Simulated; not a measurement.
# The cost of calculations on C3H7AlO

C3H7AlO (SMILES C1C[O][AlH][CH2]1) has 12 atoms, and is taken here as neutral and with spin multiplicity 1. A run at the CCSD(T)/def2-TZVPP level (264 basis functions) took 3.0 min, on 4 threads of an Arm Neoverse V1. Every run below took under five minutes.

Neighbour distances include: Al–O 1.71 Å, Al–C 1.95 Å, C–O 1.42 Å, C–C 1.54 Å. Single points, run with an electronic-structure code. Each one ran with 4 threads of an Arm Neoverse V1.

| Method | Basis | Energy (hartree) | Correlation energy (hartree) | HOMO–LUMO gap (eV) | Dipole (D) | Wall time | Notes |
| --- | --- | --- | --- | --- | --- | --- | --- |
| PBE-D4 | def2-TZVPP (264 functions) | −435.92535 | – | 4.79 | 1.51 | 3.0 s | also forces |
| r²SCAN-D4 | def2-TZVPP (264 functions) | −436.16586 | – | 5.40 | 1.55 | 5.5 s | also forces |
| B3LYP-D4 | def2-TZVPP (264 functions) | −436.34488 | – | 6.44 | 1.58 | 5.5 s | also forces |
| PBE0-D4 | def2-TZVPP (264 functions) | −435.96766 | – | 6.87 | – | 3.4 s |  |
| ωB97X-V | def2-TZVPP (264 functions) | −436.20545 | – | 11.12 | – | 8.5 s |  |
| B2PLYP | def2-TZVPP (264 functions) | −436.02418 | – | – | – | 6.5 s | 9 frozen orbitals |
| MP2 | def2-QZVPP (508 functions) | −435.47514 | −0.88324 | – | – | 28 s | 9 frozen orbitals |
| CCSD(T) | def2-TZVPP (264 functions) | −435.47534 | −0.89972 | – | – | 3.0 min | 9 frozen orbitals |

At the same numerical settings on the same kind of machine, r²SCAN-D4/def2-TZVPP took about 1.9 times as long as PBE-D4/def2-TZVPP, and B3LYP-D4/def2-TZVPP about 1.9 times. No ratio to PBE-D4/def2-TZVPP is drawn for the other higher levels, since the runs differ in settings.

The CCSD(T)/def2-TZVPP run was launched with `dft run in.yaml --threads 4 --pin off --events-out ev --progress --plain --max-ram 10444MiB`.

Each time is the wall time of a single run on a host shared with other jobs, which makes it rough. The program was a development build of December 2026, and later builds may differ in speed. Unless noted, its times include a search for a lower state from other starts. The results hold for the settings shown, and need not be converged.
